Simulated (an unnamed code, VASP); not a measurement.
# The cost of calculations on Ta

The system is a crystal of composition Ta. A run at the HSE06 level (1 atom, 6×6×6 k mesh) finished in 2.7 s in the unnamed code, on 4 threads of an Arm Neoverse V2.

Starting cell: 2 atoms, space group Fd-3m, edges of 4.045 Å, angles of 60°, 23.39 Å³ per atom. Relaxations of cell and atoms, computed with VASP 6.6.1. Settings: no spin polarisation.
- PBE (plane waves to 500 eV with PAW (Ta_pv); 14×14×14 mesh): relaxed volume 28.49 Å³/atom, no gap
- r²SCAN (plane waves to 550 eV with PAW (Ta_pv); 7×7×7 mesh): relaxed volume 27.95 Å³/atom, no gap

Another cell: 1 atom, space group Pm-3m, edges of 2.741 Å, angles of 90°, 20.60 Å³ per atom. Single points, run with the unnamed code. Settings: plane waves to 420 eV with PAW (another set); a 6×6×6 k mesh; no spin polarisation. Each one ran with 4 threads of an Arm Neoverse V2.
- PBE: 0.19 s; no gap
- HSE06: 2.7 s; no gap

No cost ratio is given, because of a very short run.

The HSE06 run was launched with `dft run input.yaml --threads 4 --pin off --max-ram 8192MiB --backend cpu --events-out ev --progress --plain --runs-dir out`.

Each time is the wall time of a single run on a shared host, where other jobs can slow it. The unnamed code was a development build of December 2026, and later builds may differ in speed. Results belong to these settings; their convergence is not shown here.
